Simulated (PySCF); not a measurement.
What CAM-B3LYP and PBE0 cost for C4H7NO2

C4H7NO2 (SMILES COC=CNC=O) has 14 atoms, and is taken here as neutral and with spin multiplicity 1. An NMR calculation at the PBE0/pcSseg-1 level (154 basis functions) finished in 15 s in PySCF, on 1 thread of an Arm Neoverse V1. Every run below took under a minute.

Neighbour distances include: C–O 1.21 to 1.41 Å, C–N 1.35 to 1.40 Å, C–C 1.33 Å, N–H 1.01 Å. NMR calculations, computed with PySCF 2.14.0 (with in-house routines). Settings: pcSseg-1 (154 functions); density fitting. Each run used 1 thread of an Arm Neoverse V1.

Method     Mean C shielding (ppm)  Mean H shielding (ppm)  HOMO–LUMO gap (eV)  Wall time  Notes
CAM-B3LYP  66.3                    26.36                   8.62                22 s
PBE0       71.2                    26.28                   6.21                15 s       also field gradients

No cost ratio is given, since the runs differ in settings.

Times are wall-clock times, each measured once on a shared host, where other jobs can slow it. Results belong to these settings; their convergence is not shown here.
